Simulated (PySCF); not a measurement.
How long does PBE0 take for C6H14P?

C6H14P (SMILES CC[P-]CC(C)C) has 21 atoms, and is taken here with a charge of −1 and with spin multiplicity 1. An NMR calculation at the PBE0/pcSseg-1 level (196 basis functions) took 27 s in PySCF, on 1 thread of an Arm Neoverse V1. Every run below took under a minute.

Neighbour distances: C–P 1.89 Å, C–C 1.52 to 1.53 Å, C–H 1.10 to 1.11 Å. NMR calculations, run with PySCF 2.14.0 (with in-house routines). Settings: pcSseg-1 (196 functions); density fitting. Hardware for each run: 1 thread of an Arm Neoverse V1.

Method  Mean C shielding (ppm)  Mean H shielding (ppm)  HOMO–LUMO gap (eV)  Wall time  Notes
PBE     147.2                   29.56                   1.84                42 s
PBE0    156.2                   29.94                   4.84                27 s       continuum solvent, dichloromethane

No ratio is drawn from the two times, since the runs differ in settings.

Times are wall-clock times, each measured once on a shared host, where other jobs can slow it. The results hold for the settings shown, and need not be converged.
